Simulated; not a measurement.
How long does r²SCAN take for InAlSiNH4?

InAlSiNH4 has 8 atoms, and is taken here with a charge of +1 and with spin multiplicity 1. A run at the r²SCAN-D4/def2-SVP level (96 basis functions) took 1.8 s, on 1 thread of an Intel Xeon 6975P-C (Granite Rapids). Every run below took under ten seconds.

Neighbour distances: In–N 2.48 Å, Si–N 1.63 Å, Al–N 1.82 Å, Al–H 1.53 to 1.58 Å. No bond of normal length joins InAlSiNH2, H and H, which come within 0.84 Å. Single points, run with an electronic-structure code. Hardware for each run: 1 thread of an Intel Xeon 6975P-C (Granite Rapids).

Method     Basis                    Energy (hartree)  HOMO–LUMO gap (eV)  Wall time  Notes
r²SCAN-D4  def2-SVP (96 functions)  −778.74671        3.69                1.8 s      no search from other starts; core potential
HF         STO-3G (54 functions)    −6263.38996       –                   0.59 s

No cost ratio is given, since the runs differ in settings.

The r²SCAN-D4/def2-SVP run was launched with:
    dft run input.yaml --threads 1 --pin off --max-ram 2610MiB --events-out events.jsonl --progress --plain --runs-dir runs

Times are wall-clock times, each measured once on a shared host, where other jobs can slow it. The program was a development build of December 2026, and later builds may differ in speed. Unless noted, its times include a search for a lower state from other starts. Results belong to these settings; their convergence is not shown here.
